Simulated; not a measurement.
# The cost of calculations on BaIBr

The system is a crystal of composition BaIBr. A run at the LC-ωPBE level (12 atoms, 2×4×2 k mesh) needed 6.3 min, on 4 threads of an Intel Xeon Platinum 8259CL (Cascade Lake). Every run below took under ten minutes.

Cell: 12 atoms, space group Pnma, edges of 8.783, 5.110 and 10.146 Å, angles of 90°, 37.95 Å³ per atom. Single points with forces and stress, computed with an electronic-structure code. Settings: no spin polarisation. Each run used 4 threads of an Intel Xeon Platinum 8259CL (Cascade Lake).

| Method | Basis | k mesh | Gap (eV) | Pressure (GPa) | Largest force (eV/Å) | Wall time | Notes |
| --- | --- | --- | --- | --- | --- | --- | --- |
| PBE | PAW, 420 eV | 4×6×4 | 3.52 | 0.3 | 0.017 | 56 s | also bands on a path |
| r²SCAN | PAW, 500 eV | 4×6×4 | 3.98 | 0.0 | 0.002 | 58 s | also bands on a path |
| LC-ωPBE | PAW, 420 eV | 2×4×2 | 9.34 | −0.5 | 0.011 | 6.3 min |  |

No ratio to PBE is drawn for r²SCAN or LC-ωPBE, since the runs differ in settings.

Starting cell: 12 atoms, space group Pnma, edges of 8.828, 5.132 and 10.183 Å, angles of 90°, 38.45 Å³ per atom. Relaxations of cell and atoms, computed with an electronic-structure code. Settings: a 4×4×2 k mesh; no spin polarisation. Hardware for each run: 4 threads of an Intel Xeon Platinum 8259CL (Cascade Lake).

| Method | Basis | Relaxed volume (Å³/atom) | Gap (eV) | Wall time | Notes |
| --- | --- | --- | --- | --- | --- |
| LDA | PAW, 420 eV | 34.20 | 3.14 | 64 s |  |
| r²SCAN | PAW, 500 eV | 37.95 | 3.98 | 1.8 min | also fields on a grid |

No ratio is drawn from the two times, since the runs differ in settings.

The LC-ωPBE run was launched with `dft run input.yaml --threads 4 --pin off --max-ram 7372MiB --backend cpu --events-out ev --progress --plain --runs-dir out`.

Each time is the wall time of a single run on a shared host, where other jobs can slow it. The times of the program are those of a development build of December 2026. Gaps are read on the k mesh, which can miss the band edges. Results belong to these settings; their convergence is not shown here.
